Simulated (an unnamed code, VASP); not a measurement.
# Mg2O2: results and run times by method

The system is an interface cell of composition Mg2O2. A run at the HSE06 level (4 atoms, 4×4×2 k mesh) needed 2.9 s in the unnamed code, on one NVIDIA GB300 GPU and 8 threads of an Arm Neoverse V2.

Cell: 4 atoms, edges of 3.016, 3.016 and 4.183 Å, angles of 90°. Single points with forces, populations and analysis of states, run with the unnamed code. Settings: a 4×4×2 k mesh; no spin polarisation. Each run used one NVIDIA GB300 GPU and 8 threads of an Arm Neoverse V2.

| Method | Basis | Gap (eV) | Wall time |
| --- | --- | --- | --- |
| r²SCAN | PAW, 500 eV | 5.43 | 1.7 s |
| HSE06 | PAW, 420 eV | 6.28 | 2.9 s |

No cost ratio is given, since the runs differ in settings.

Another structure of this composition: 4 atoms, edges of 2.980, 2.980 and 4.214 Å, angles of 90°. Single points with forces and stress, computed with VASP 6.6.1. Settings: no spin polarisation. Each one ran with 1 MPI rank on an Intel Xeon.

| Method | Basis | k mesh | Gap (eV) |
| --- | --- | --- | --- |
| PBEsol | PAW (Mg, O), 520 eV | 6×6×4 | 4.62 |
| r²SCAN | PAW (Mg, O), 580 eV | 4×4×2 | 5.59 |
| HSE06 | PAW (Mg, O), 520 eV | 4×4×2 | 6.43 |

The HSE06 (unnamed code) run was launched with `dft run in.yaml --threads 8 --pin off --max-ram 118750MiB --runs-dir r --events-out ev --progress --plain --backend cuda --devices 0,`.

Times are wall-clock times, each measured once on a host shared with other jobs, which makes it rough. Other jobs may have used the GPU too. The unnamed code was a development build of December 2026, and later builds may differ in speed. Gaps lie between the cell's highest filled and lowest empty level on the k mesh. The 4×4×2 mesh is coarse, and a denser one would cost more. Results belong to these settings; their convergence is not shown here.
